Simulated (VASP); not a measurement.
# How long does PBE0 take for CuCd2?

The system is a crystal of composition CuCd2. A run at the PBE0 level (3 atoms, 4×4×4 k mesh) took 30 min in VASP, with 1 MPI rank on an Intel Xeon.

Cell: 3 atoms, space group I4/mmm, edges of 3.464, 3.464 and 6.495 Å, angles of 74.5°, 74.5° and 90°, 24.06 Å³ per atom. Single points with forces and stress, computed with VASP 6.6.1. Settings: plane waves to 520 eV with PAW (Cd, Cu); no spin polarisation.

| Method | k mesh | Gap (eV) | Pressure (GPa) | Largest force (eV/Å) | Wall time | Hardware | Notes |
| --- | --- | --- | --- | --- | --- | --- | --- |
| PBE | 5×5×5 shifted | none | −8.6 | 0.594 | 43 s | 1 MPI rank, Intel Xeon 6975P-C (Granite Rapids) | symmetry off |
| PBE0 | 4×4×4 | none | −9.5 | 0.646 | 30 min | 1 MPI rank, Intel Xeon | also fields on a grid |

No cost ratio is given, since the runs differ in hardware and settings. The forces show that the atoms are well away from equilibrium. The time of PBE0 includes a first step with PBE, which took 13 s.

Each step of the PBE0 run was launched with `mpirun -np 1 vasp_std > vasp.out`.

Times are wall-clock times, each measured once on a shared host, where other jobs can slow it. The 4×4×4 mesh is coarse, and a denser one would cost more. The results hold for the settings shown, and need not be converged.
